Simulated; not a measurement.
# CH6N2OSi: results and run times by method

CH6N2OSi (SMILES N=C(N)O[SiH3]) has 11 atoms, and is taken here as neutral and with spin multiplicity 1. A run at the CCSD(T)/def2-TZVPP level (250 basis functions) needed 68 s, on 4 threads of an Intel Xeon Platinum 8581C (Emerald Rapids). Every run below took under five minutes.

Neighbour distances include: Si–O 1.66 Å, C–O 1.36 Å, C–N 1.27 to 1.36 Å, Si–H 1.48 Å. Single points, computed with an electronic-structure code. Each run used 4 threads of an Intel Xeon Platinum 8581C (Emerald Rapids).

| Method | Basis | Energy (hartree) | Correlation energy (hartree) | HOMO–LUMO gap (eV) | Dipole (D) | Wall time | Notes |
| --- | --- | --- | --- | --- | --- | --- | --- |
| LDA | def2-TZVPP (250 functions) | −513.11246 | – | 4.90 | – | 0.85 s |  |
| revPBE-D4 | def2-TZVPP (250 functions) | −515.96863 | – | 5.00 | – | 1.4 s |  |
| B97M-V | def2-TZVPP (250 functions) | −515.96078 | – | 5.46 | – | 3.7 s |  |
| r²SCAN-D4 | def2-TZVPP (250 functions) | −515.93188 | – | 5.68 | 2.04 | 2.5 s | also forces |
| CAM-B3LYP-D4 | def2-TZVPP (250 functions) | −515.99942 | – | 9.46 | – | 2.1 s |  |
| HSE06-D4 | def2-TZVPP (250 functions) | −515.68638 | – | 6.35 | – | 2.0 s |  |
| PBE0-D4 | def2-TZVPP (250 functions) | −515.70471 | – | 7.13 | – | 1.8 s |  |
| B2PLYP | def2-TZVPP (250 functions) | −515.78746 | – | – | – | 3.3 s | 9 frozen orbitals |
| MP2 | def2-QZVPP (478 functions) | −515.22027 | −0.99641 | – | – | 13 s | 9 frozen orbitals |
| RPA@PBE | def2-TZVPP (250 functions) | −515.63885 | −1.50022 | – | – | 3.6 s | 9 frozen orbitals |
| CCSD(T) | def2-TZVPP (250 functions) | −515.20360 | −0.99981 | – | – | 68 s | 9 frozen orbitals |

On like hardware and at like settings, B2PLYP/def2-TZVPP took about 2.5 times as long as revPBE-D4/def2-TZVPP, RPA@PBE/def2-TZVPP about 2.7 times and CCSD(T)/def2-TZVPP about 50 times. No ratio to revPBE-D4/def2-TZVPP is drawn for r²SCAN-D4/def2-TZVPP or MP2/def2-QZVPP, since the runs differ in settings.

The CCSD(T)/def2-TZVPP run was launched with `dft run in.yaml --threads 4 --pin off --events-out ev --progress --plain --max-ram 10444MiB`.

Each time is the wall time of a single run on a host shared with other jobs, which makes it rough. The times of the program are those of a development build of December 2026. Unless noted, its times include a search for a lower state from other starts. The results hold for the settings shown, and need not be converged.
